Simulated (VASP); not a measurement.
# What PBEsol and HSE06 cost for Mg5Cd3O8

The system is a crystal of composition Mg5Cd3O8. A run at the HSE06 level (16 atoms, 4×4×1 k mesh) took 18 min in VASP, with 8 MPI ranks on an Intel Xeon Platinum 8488C (Sapphire Rapids).

Cell: 16 atoms, space group P4/mmm, edges of 3.148, 3.148 and 17.729 Å, angles of 90°, 10.98 Å³ per atom. Single point with forces, stress and fields on a grid, run with VASP 6.6.1. Settings: plane waves to 520 eV with PAW (Cd, Mg, O); a 4×4×1 k mesh; no spin polarisation. HSE06 (PRECFOCK = Fast) took 18 min with 8 MPI ranks on an Intel Xeon Platinum 8488C (Sapphire Rapids). Result: gap 1.61 eV, pressure 0.1 GPa, largest force 0.140 eV/Å.

The time of HSE06 includes a first step with PBE, which took 28 s.

Starting cell: 16 atoms, space group P4/mmm, edges of 3.106, 3.106 and 17.480 Å, angles of 90°, 10.54 Å³ per atom. Relaxation of cell and atoms, run with VASP 6.6.1. Settings: plane waves to 600 eV with PAW (Cd, Mg, O); an 8×8×2 k mesh; no spin polarisation. PBEsol took 14 min with 8 MPI ranks on an Intel Xeon Platinum 8488C (Sapphire Rapids). Result: relaxed volume 10.98 Å³/atom, gap 0.30 eV.

Each step of the HSE06 run was launched with `mpirun -np 8 vasp_std > vasp.out`.

Times are wall-clock times, each measured once on a host shared with other jobs, which makes it rough. Gaps are read on the k mesh, which can miss the band edges. The results hold for the settings shown, and need not be converged.
